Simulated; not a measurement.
# How long does HSE06 take for Si11N15Cl?

The system is a supercell of composition Si11N15Cl with a charge of −2 per cell. A run at the HSE06 level (27 atoms, 1×1×1 shifted k mesh) took 8.0 s, on 8 threads of an Arm Neoverse V2, building on an earlier run. Every run below took under ten seconds.

Cell: 27 atoms, edges of 7.663, 7.663 and 5.852 Å, angles of 90°, 90° and 120°, 11.02 Å³ per atom. Single points with forces, run with an electronic-structure code. Settings: a 1×1×1 shifted k mesh; no spin polarisation. Each one ran with 8 threads of an Arm Neoverse V2.
- PBE (plane waves to 550 eV with PAW (an earlier set)): 2.8 s; gap 3.60 eV, largest force 0.028 eV/Å
- r²SCAN (plane waves to 500 eV with PAW (an earlier set)): 3.5 s; gap 4.11 eV, largest force 0.464 eV/Å
- HSE06 (plane waves to 420 eV with PAW (an earlier set); started from an earlier run; also populations and analysis of states): 8.0 s; gap 5.03 eV, largest force 0.492 eV/Å

No ratio to PBE is drawn for r²SCAN or HSE06, since the runs differ in settings.

The HSE06 run was launched with `dft run input.yaml --threads 8 --pin off --max-ram 19783MiB --backend cpu --events-out ev --progress --plain --runs-dir out`.

Times are wall-clock times, each measured once on a shared host, where other jobs can slow it. The times of the program are those of a development build of December 2026. Gaps lie between the cell's highest filled and lowest empty level on the k mesh. The 1×1×1 mesh is coarse, and a denser one would cost more. The results hold for the settings shown, and need not be converged.
